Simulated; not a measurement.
# C5H7BO: results and run times by method

C5H7BO (SMILES C=CC1=C[BH2-][O+]=C1) has 14 atoms, and is taken here as neutral and with spin multiplicity 1. A run at the CCSD(T)/def2-SVP level (133 basis functions) took 46 s, on 2 threads of an Intel Xeon at 2.5 GHz (Skylake/Cascade Lake). Every run below took under a minute.

Neighbour distances include: C–O 1.27 Å, B–O 1.55 Å, C–C 1.34 to 1.46 Å, B–C 1.56 Å. Single points, computed with an electronic-structure code. Hardware for each run: 2 threads of an Intel Xeon at 2.5 GHz (Skylake/Cascade Lake).

| Method | Basis | Energy (hartree) | Correlation energy (hartree) | Wall time | Notes |
| --- | --- | --- | --- | --- | --- |
| MP2 | def2-TZVPP (315 functions) | −294.15992 | −1.13146 | 27 s | 7 frozen orbitals |
| CCSD(T) | def2-SVP (133 functions) | −293.72150 | −1.02208 | 46 s | 7 frozen orbitals |

No cost ratio is given, since the runs differ in settings.

Another geometry was used too. Neighbour distances include: C–O 1.26 Å, B–O 1.53 Å, C–C 1.33 to 1.45 Å, B–C 1.57 Å. Single point, run with an electronic-structure code. Settings: def2-SVP (133 functions); no search from other starts. r²SCAN-D4 took 4.5 s on 2 threads of an Intel Xeon at 2.5 GHz (Skylake/Cascade Lake). Result: energy −294.39209 hartree, HOMO–LUMO gap 3.30 eV.

The CCSD(T)/def2-SVP run was launched with `dft run input.yaml --threads 2 --pin off --max-ram 5220MiB --events-out events.jsonl --progress --plain --runs-dir runs`.

Times are wall-clock times, each measured once on a shared host, where other jobs can slow it. The times of the program are those of a development build of December 2026. Unless noted, its times include a search for a lower state from other starts. Results belong to these settings; their convergence is not shown here.
